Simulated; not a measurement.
# LiVOF4: results and run times by method

The system is a crystal of composition LiVOF4. A run at the r²SCAN level (14 atoms, 6×6×2 k mesh) needed 86 s, on 1 thread of an Arm Neoverse V2. Every run below took under five minutes.

Cell: 14 atoms, space group Cmc2_1, edges of 5.419, 5.419 and 10.246 Å, angles of 90°, 90° and 141°, 13.54 Å³ per atom. Single points with forces, stress, populations and field gradients, run with an electronic-structure code. Settings: a 6×6×2 k mesh; no spin polarisation. Each run used 1 thread of an Arm Neoverse V2.
- PBE (plane waves to 420 eV with PAW): 36 s; gap 2.04 eV, pressure −2.3 GPa, largest force 0.513 eV/Å
- r²SCAN (plane waves to 500 eV with PAW; also fields on a grid): 86 s; gap 2.26 eV, pressure −6.0 GPa, largest force 0.953 eV/Å

No cost ratio is given, since the runs differ in settings. The forces show that the atoms are well away from equilibrium.

The r²SCAN run was launched with `dft run input.yaml --threads 1 --pin off --max-ram 2560MiB --backend cpu --events-out ev --progress --plain --runs-dir out`.

Each time is the wall time of a single run on a shared host, where other jobs can slow it. The program was a development build of December 2026, and later builds may differ in speed. Gaps are read on the k mesh, which can miss the band edges. The results hold for the settings shown, and need not be converged.
